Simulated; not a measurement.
Li2Sr3 at 2 levels of theory: results, times and hardware

The system is a crystal of composition Li2Sr3. A relaxation of cell and atoms at the r²SCAN level (20 atoms, 4×4×4 k mesh) needed 1.9 min, on 6 threads of an Intel Xeon 6975P-C (Granite Rapids).

Starting cell: 20 atoms, space group P4_2/mnm, edges of 9.803, 9.803 and 8.784 Å, angles of 90°, 42.21 Å³ per atom. Relaxations of cell and atoms, run with an electronic-structure code. Settings: a 4×4×4 k mesh; no spin polarisation.

Method  Basis                         Relaxed volume (Å³/atom)  Gap (eV)  Wall time  Hardware
PBE     PAW, 420 eV                   41.24                     none      19 min     1 thread, Intel Xeon at 2.5 GHz (Skylake/Cascade Lake)
r²SCAN  PAW (an earlier set), 500 eV  42.61                     none      1.9 min    6 threads, Intel Xeon 6975P-C (Granite Rapids)

No cost ratio is given, since the runs differ in hardware and settings.

The r²SCAN run was launched with:
    dft run input.yaml --threads 6 --pin off --max-ram 14336MiB --backend cpu --events-out ev --progress --plain --runs-dir out

Times are wall-clock times, each measured once on a host shared with other jobs, which makes it rough. The times of the program are those of a development build of December 2026. Results belong to these settings; their convergence is not shown here.
